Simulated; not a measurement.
# Li63O33 at 2 levels of theory: results, times and hardware

The system is a supercell of composition Li63O33 with a charge of +1 per cell. A run at the HSE06 level (96 atoms, 1×1×1 shifted k mesh) finished in 22 s, on one NVIDIA GB200 GPU and 8 threads of an Arm Neoverse V2. Every run below took under five minutes.

Cell: 96 atoms, edges of 9.160 Å, angles of 90°, 8.01 Å³ per atom. Single point with forces, populations and analysis of states, computed with an electronic-structure code. Settings: plane waves to 420 eV with PAW; a 1×1×1 shifted k mesh; spin-polarised; symmetry off. HSE06 took 22 s on one NVIDIA GB200 GPU and 8 threads of an Arm Neoverse V2. Result: gap 1.16 eV, largest force 1.060 eV/Å, net moment 2.00 μB.

The forces show that the atoms are well away from equilibrium.

Starting cell: 96 atoms, edges of 9.160 Å, angles of 90°, 8.01 Å³ per atom. Its atoms' positions may differ from those above. Relaxation of the atoms, run with an electronic-structure code. Further output: populations. Settings: plane waves to 420 eV with PAW; a 1×1×1 shifted k mesh; no spin polarisation; symmetry off. PBEsol took 2.9 min on 7 threads of an Arm Neoverse V2. Result: gap 0.02 eV.

The HSE06 run was launched with `dft run in.yaml --threads 8 --pin off --max-ram 118750MiB --runs-dir r --events-out ev --progress --plain --backend cuda --devices 0, --max-vram 170GiB`.

Times are wall-clock times, each measured once on a host shared with other jobs, which makes it rough. Other jobs may have used the GPU too. The program was a development build of December 2026, and later builds may differ in speed. With spin, its times can include a search for a lower state. Gaps lie between the cell's highest filled and lowest empty level on the k mesh. The results hold for the settings shown, and need not be converged.
